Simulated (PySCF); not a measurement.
# Timings for C7H9: mPW1PW91, PBE0 and more

C7H9 has 16 atoms, and is taken here with a charge of +1 and with spin multiplicity 1. An NMR calculation at the PBE0/pcSseg-1 level (164 basis functions) took 29 s in PySCF, on 1 thread of an Arm Neoverse V1. Every run below took under five minutes.

Neighbour distances: C–C 1.35 to 1.73 Å, C–H 1.07 to 1.10 Å. NMR calculations with field gradients, run with PySCF 2.14.0 (with in-house routines). Settings: density fitting. Each run used 1 thread of an Arm Neoverse V1.

| Method | Basis | Mean C shielding (ppm) | Mean H shielding (ppm) | HOMO–LUMO gap (eV) | Wall time | Notes |
| --- | --- | --- | --- | --- | --- | --- |
| PBE0 | pcSseg-1 (164 functions) | 57.2 | 25.39 | 4.48 | 29 s | also a triplet excitation and fields on a grid |
| mPW1PW91 | 6-311G** (180 functions) | 61.6 | 25.79 | 4.50 | 26 s | also a triplet excitation |
| ωB97X-D | Sadlej pVTZ (249 functions) | 69.4 | 25.57 | 7.88 | 70 s |  |

No ratio to PBE0/pcSseg-1 is drawn for mPW1PW91/6-311G** or ωB97X-D, since the runs differ in settings.

Each time is the wall time of a single run on a host shared with other jobs, which makes it rough. Results belong to these settings; their convergence is not shown here.
